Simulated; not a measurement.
Timings for CH3AlINO: BLYP, CCSD(T) and more

CH3AlINO has 8 atoms, and is taken here as neutral and with spin multiplicity 1. A run at the CCSD(T)/def2-TZVPP level (227 basis functions) took 1.9 min, on 4 threads of an AMD EPYC 7B13 (Zen 3).

Neighbour distances include: Al–I 2.44 Å, Al–O 1.73 Å, Al–N 1.75 Å, Al–C 2.23 Å. Single points, computed with an electronic-structure code. Settings: core potential. Each one ran with 4 threads of an AMD EPYC 7B13 (Zen 3).

Method        Basis                       Energy (hartree)  Correlation energy (hartree)  HOMO–LUMO gap (eV)  Dipole (D)  Wall time  Notes
BLYP-D4       def2-TZVPP (227 functions)  −710.12861        –                             3.89                –           1.7 s
revPBE-D4     def2-TZVPP (227 functions)  −710.16235        –                             3.97                –           1.6 s
B97M-V        def2-TZVPP (227 functions)  −710.10509        –                             4.52                –           7.0 s
r²SCAN-D4     def2-TZVPP (227 functions)  −710.21666        –                             4.56                1.83        3.9 s      also forces
CAM-B3LYP-D4  def2-TZVPP (227 functions)  −710.15898        –                             8.41                –           2.9 s
HSE06-D4      def2-TZVPP (227 functions)  −709.91260        –                             5.28                –           2.7 s
PBE0-D4       def2-TZVPP (227 functions)  −709.92848        –                             6.05                –           2.6 s
PBE-QIDH      def2-TZVPP (227 functions)  −709.66048        –                             –                   –           4.4 s      12 frozen orbitals
MP2           def2-QZVPP (413 functions)  −709.10415        −1.39240                      –                   –           14 s       12 frozen orbitals
RPA@PBE       def2-TZVPP (227 functions)  −709.30823        −1.67134                      –                   –           4.6 s      12 frozen orbitals
CCSD(T)       def2-TZVPP (227 functions)  −708.89005        −1.19449                      –                   –           1.9 min    12 frozen orbitals

With matching settings and hardware, PBE-QIDH/def2-TZVPP took about 2.7 times as long as BLYP-D4/def2-TZVPP, RPA@PBE/def2-TZVPP about 2.8 times and CCSD(T)/def2-TZVPP about 69 times. No ratio to BLYP-D4/def2-TZVPP is drawn for r²SCAN-D4/def2-TZVPP or MP2/def2-QZVPP, since the runs differ in settings.

The CCSD(T)/def2-TZVPP run was launched with:
    dft run in.yaml --threads 4 --pin off --events-out ev --progress --plain --max-ram 10444MiB

Each time is the wall time of a single run on a host shared with other jobs, which makes it rough. The times of the program are those of a development build of December 2026. Unless noted, its times include a search for a lower state from other starts. The results hold for the settings shown, and need not be converged.
